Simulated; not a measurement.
What PBE and CCSD(T) cost for CH2Se2

CH2Se2 has 5 atoms, and is taken here as neutral and with spin multiplicity 1. A run at the CCSD(T)/def2-TZVPP level (155 basis functions) finished in 14 s, on 2 threads of an Arm Neoverse V1. Every run below took under a minute.

Neighbour distances: C–Se 1.84 Å, Se–H 1.47 Å. Single points, computed with an electronic-structure code. Settings: def2-TZVPP (155 functions). Each one ran with 2 threads of an Arm Neoverse V1.

Method     Energy (hartree)  Correlation energy (hartree)  HOMO–LUMO gap (eV)  Wall time  Notes
PBE-D4     −4841.57494       –                             –                   1.9 s
r²SCAN-D4  −4842.29331       –                             –                   4.4 s
B3LYP-D4   −4842.41551       –                             –                   3.4 s
PBE0-D4    −4841.72258       –                             4.31                3.3 s
ωB97M-V    −4842.04504       –                             –                   11 s
CCSD(T)    −4839.38184       −0.74729                      –                   14 s       19 frozen orbitals

With matching settings and hardware, r²SCAN-D4 took about 2.3 times as long as PBE-D4, ωB97M-V about 5.8 times and CCSD(T) about 7.3 times.

The CCSD(T) run was launched with:
    dft run in.yaml --threads 2 --pin off --events-out ev --progress --plain --max-ram 4352MiB

Times are wall-clock times, each measured once on a host shared with other jobs, which makes it rough. The times of the program are those of a development build of December 2026. Unless noted, its times include a search for a lower state from other starts. The results hold for the settings shown, and need not be converged.
